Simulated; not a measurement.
# C2H5NOSi at 2 levels of theory: results, times and hardware

C2H5NOSi has 10 atoms, and is taken here with a charge of +1 and with spin multiplicity 2. A run at the r²SCAN50-D3(BJ)-ATM/def2-TZVP level (191 basis functions) needed 17 s, on 4 threads of an Arm Neoverse V1. Every run below took under a minute.

Neighbour distances include: Si–C 1.90 Å, C–O 1.28 to 1.46 Å, C–N 1.16 Å, Si–H 1.48 to 1.49 Å. Single point with forces, run with an electronic-structure code. Settings: aug-pcseg-2 (349 functions); unrestricted. LDA took 14 s on 4 threads of an Arm Neoverse V1. Result: energy −495.46698 hartree.

Another geometry was used too. Neighbour distances include: Si–C 1.86 Å, C–O 1.28 to 1.41 Å, C–N 1.17 Å, Si–H 1.39 to 1.52 Å. The geometry need not be a minimum. Single point with forces, run with an electronic-structure code. Settings: def2-TZVP (191 functions); unrestricted. r²SCAN50-D3(BJ)-ATM took 17 s on 4 threads of an Arm Neoverse V1. Result: energy −498.10697 hartree.

The r²SCAN50-D3(BJ)-ATM/def2-TZVP run was launched with `dft run in.yaml --threads 4 --pin off --events-out ev --progress --plain --max-ram 10444MiB`.

Each time is the wall time of a single run on a host shared with other jobs, which makes it rough. The times of the program are those of a development build of December 2026. Unless noted, its times include a search for a lower state from other starts. Results belong to these settings; their convergence is not shown here.
